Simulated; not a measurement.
# Timings for BNH4SeO: SVWN5 and B2PLYP

BNH4SeO (SMILES NB(O)[SeH]) has 8 atoms, and is taken here as neutral and with spin multiplicity 3, which need not be its ground state. A run at the B2PLYP/def2-mTZVP level (110 basis functions) finished in 2.2 s, on 2 threads of an Intel Xeon Platinum 8581C (Emerald Rapids).

Neighbour distances include: B–Se 1.97 Å, B–O 1.37 Å, B–N 1.40 Å, Se–H 1.47 Å. Single points, computed with an electronic-structure code. Settings: unrestricted. Hardware for each run: 2 threads of an Intel Xeon Platinum 8581C (Emerald Rapids).

| Method | Basis | Energy (hartree) | Dipole (D) | Wall time | Notes |
| --- | --- | --- | --- | --- | --- |
| SVWN5 | aug-cc-pVTZ (289 functions) | −2554.16621 | 1.34 | 9.0 s | also forces |
| B2PLYP | def2-mTZVP (110 functions) | −2558.22099 | – | 2.2 s | 12 frozen orbitals; no search from other starts |

No ratio is drawn from the two times, since the runs differ in settings.

The B2PLYP/def2-mTZVP run was launched with `dft run in.yaml --threads 2 --pin off --events-out ev --progress --plain --max-ram 4352MiB`.

Each time is the wall time of a single run on a shared host, where other jobs can slow it. The program was a development build of December 2026, and later builds may differ in speed. Unless noted, its times include a search for a lower state from other starts. The results hold for the settings shown, and need not be converged.
